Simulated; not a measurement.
BaNiO3 at 2 levels of theory: results, times and hardware

The system is a crystal of composition BaNiO3. A relaxation of cell and atoms at the r²SCAN level (10 atoms, 6×6×6 k mesh) took 3.0 min, on 1 thread of an Arm Neoverse V1.

Starting cell: 10 atoms, space group P6_3/mmc, edges of 5.685, 5.685 and 4.856 Å, angles of 90°, 90° and 120°, 13.59 Å³ per atom. Relaxations of cell and atoms, computed with an electronic-structure code. Settings: a 6×6×6 k mesh; no spin polarisation. Each one ran with 1 thread of an Arm Neoverse V1.

Method  Basis        Relaxed volume (Å³/atom)  Gap (eV)  Wall time
PBE     PAW, 420 eV  13.61                     1.13      68 s
r²SCAN  PAW, 500 eV  13.21                     1.67      3.0 min

No ratio is drawn from the two times, since the runs differ in settings.

The r²SCAN run was launched with:
    dft run input.yaml --threads 1 --pin off --max-ram 2560MiB --backend cpu --events-out ev --progress --plain --runs-dir out

Each time is the wall time of a single run on a host shared with other jobs, which makes it rough. The times of the program are those of a development build of December 2026. Gaps are read on the k mesh, which can miss the band edges. Results belong to these settings; their convergence is not shown here.
